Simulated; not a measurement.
# Ba7Hf8TaO24 at 2 levels of theory: results, times and hardware

The system is a supercell of composition Ba7Hf8TaO24 with a charge of +1 per cell. A run at the HSE06 level (40 atoms, 1×1×1 shifted k mesh) needed 3.1 min, on 7 threads of an Arm Neoverse V2. Every run below took under five minutes.

Cell: 40 atoms, edges of 8.315 Å, angles of 90°, 14.37 Å³ per atom. Single point with forces, populations and analysis of states, computed with an electronic-structure code. Settings: plane waves to 420 eV with PAW; a 1×1×1 shifted k mesh; no spin polarisation; symmetry off. HSE06 took 3.1 min on 7 threads of an Arm Neoverse V2. Result: gap 2.22 eV, largest force 0.159 eV/Å.

Starting cell: 40 atoms, edges of 8.315 Å, angles of 90°, 14.37 Å³ per atom. Its atoms' positions may differ from those above. Relaxation of the atoms, run with an electronic-structure code. Further output: populations. Settings: plane waves to 420 eV with PAW; a 1×1×1 shifted k mesh; no spin polarisation; symmetry off. PBEsol took 80 s on 7 threads of an Arm Neoverse V2. Result: gap 0.91 eV.

The HSE06 run was launched with `dft run in.yaml --threads 7 --pin off --max-ram 13300MiB --runs-dir r --events-out ev --progress --plain`.

Each time is the wall time of a single run on a shared host, where other jobs can slow it. The program was a development build of December 2026, and later builds may differ in speed. Gaps lie between the cell's highest filled and lowest empty level on the k mesh. The 1×1×1 mesh is coarse, and a denser one would cost more. Results belong to these settings; their convergence is not shown here.
